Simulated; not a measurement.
# C6H8CoN2O8: results and run times by method

C6H8CoN2O8 has 25 atoms, and is taken here with a charge of −2 and with spin multiplicity 2. A run at the MP2/def2-SVP level (295 basis functions) needed 53 s, on 8 threads of an Intel Xeon Platinum 8488C (Sapphire Rapids), building on an earlier run. Every run below took under five minutes.

Neighbour distances include: Co–O 1.94 to 2.05 Å, Co–N 2.21 Å, C–O 1.23 to 1.30 Å, C–N 1.44 Å. Single points, run with an electronic-structure code. Settings: unrestricted; no search from other starts; started from an earlier run. Each one ran with 8 threads of an Intel Xeon Platinum 8488C (Sapphire Rapids).

| Method | Basis | Energy (hartree) | Correlation energy (hartree) | Wall time | Notes |
| --- | --- | --- | --- | --- | --- |
| PBE-D4 | def2-TZVP (589 functions) | −2326.92682 | – | 27 s | density fitting |
| r²SCAN-D4 | def2-TZVP (589 functions) | −2327.68055 | – | 1.8 min | density fitting |
| HF | STO-3G (106 functions) | −2293.34169 | – | 16 s |  |
| CAM-B3LYP-D4 | def2-TZVP (589 functions) | −2327.90609 | – | 2.6 min | density fitting |
| PBE0-D4 | def2-TZVP (589 functions) | −2326.89826 | – | 2.0 min | density fitting |
| MP2 | def2-SVP (295 functions) | −2323.19894 | −2.90924 | 53 s | 21 frozen orbitals |

No ratio to PBE-D4/def2-TZVP is drawn for the higher levels, because of different settings or a start from an earlier run. The highest filled level lies above zero in at least one run, where the extra charge is then held only by the finite basis. ⟨S²⟩ of the unrestricted determinant reaches 3.07, against 0.75 for a pure spin state.

The MP2/def2-SVP run was launched with `dft run in.yaml --threads 8 --pin off --events-out ev --progress --plain --max-ram 19148MiB`.

Times are wall-clock times, each measured once on a host shared with other jobs, which makes it rough. The times of the program are those of a development build of December 2026. Results belong to these settings; their convergence is not shown here.
